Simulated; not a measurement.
# BGeSiH4: results and run times by method

BGeSiH4 (SMILES [BH2]1[Si][GeH2]<-1) has 7 atoms, and is taken here as neutral and with spin multiplicity 2. A run at the r²SCAN-D4/def2-SVP level (84 basis functions) needed 5.1 s, on 1 thread of an Intel Xeon Platinum 8375C (Ice Lake). Every run below took under ten seconds.

Neighbour distances include: Ge–Si 2.69 Å, B–Ge 2.22 Å, B–Si 1.96 Å, Ge–H 1.62 Å. Single points, computed with an electronic-structure code. Settings: unrestricted. Each one ran with 1 thread of an Intel Xeon Platinum 8375C (Ice Lake).
- r²SCAN-D4 (def2-SVP, 84 functions; no search from other starts): 5.1 s; energy −2393.20019 hartree
- HF (STO-3G, 36 functions): 1.9 s; energy −2363.91158 hartree

No ratio is drawn from the two times, since the runs differ in settings.

The r²SCAN-D4/def2-SVP run was launched with `dft run input.yaml --threads 1 --pin off --max-ram 2610MiB --events-out events.jsonl --progress --plain --runs-dir runs`.

Times are wall-clock times, each measured once on a host shared with other jobs, which makes it rough. The times of the program are those of a development build of December 2026. Unless noted, its times include a search for a lower state from other starts. The results hold for the settings shown, and need not be converged.
